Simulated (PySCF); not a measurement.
# What M06-L and B3LYP cost for GdOCl

GdOCl has 3 atoms, and is taken here as neutral and with spin multiplicity 1. A run at the B3LYP level (65 basis functions) finished in 1.8 s in PySCF, on 2 threads of an Arm Neoverse V1, building on an earlier run. Every run below took under ten seconds.

Neighbour distances: Gd–Cl 2.54 Å, Gd–O 1.83 Å. Single points with forces, run with PySCF 2.14.0. Settings: Gd lcecp-1-SVP with ECP53, O def2-SVP, Cl def2-SVP (65 functions); density fitting; 7 f electrons in the core, outside the multiplicity; started from an earlier run. Hardware for each run: 2 threads of an Arm Neoverse V1.
- M06-L: 2.5 s; energy −571.22661 hartree, HOMO–LUMO gap 3.47 eV, dipole 7.60 D
- B3LYP: 1.8 s; energy −571.25315 hartree, HOMO–LUMO gap 3.98 eV, dipole 7.39 D

No cost ratio is given, because of a start from an earlier run.

The B3LYP run was launched with `OMP_NUM_THREADS=2 python run.py`.

Each time is the wall time of a single run on a host shared with other jobs, which makes it rough. Results belong to these settings; their convergence is not shown here.
